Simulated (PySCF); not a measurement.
Timings for HfB4H16: BP86, PBE0 and more

HfB4H16 has 21 atoms, and is taken here as neutral and with spin multiplicity 1. A run at the PBE0 level (168 basis functions) finished in 13 s in PySCF, on 4 threads of an Intel Xeon Platinum 8488C (Sapphire Rapids), building on an earlier run. Every run below took under a minute.

Neighbour distances: Hf–B 2.32 Å, Hf–H 2.14 Å, B–H 1.20 to 1.26 Å. Single points with forces, computed with PySCF 2.14.0. Settings: Hf def2-SVP with ECP60, B def2-SVP, H def2-SVP (168 functions); density fitting; started from an earlier run. Hardware for each run: 4 threads of an Intel Xeon Platinum 8488C (Sapphire Rapids).

Method  Energy (hartree)  HOMO–LUMO gap (eV)  Wall time
BP86    −157.06446        6.36                14 s
revPBE  −156.99483        6.41                14 s
M06-L   −157.06466        7.00                22 s
PBE0    −156.81133        8.47                13 s

No ratio to BP86 is drawn for M06-L or PBE0, because of a start from an earlier run.

The PBE0 run was launched with:
    OMP_NUM_THREADS=4 python run.py

Times are wall-clock times, each measured once on a shared host, where other jobs can slow it. Results belong to these settings; their convergence is not shown here.
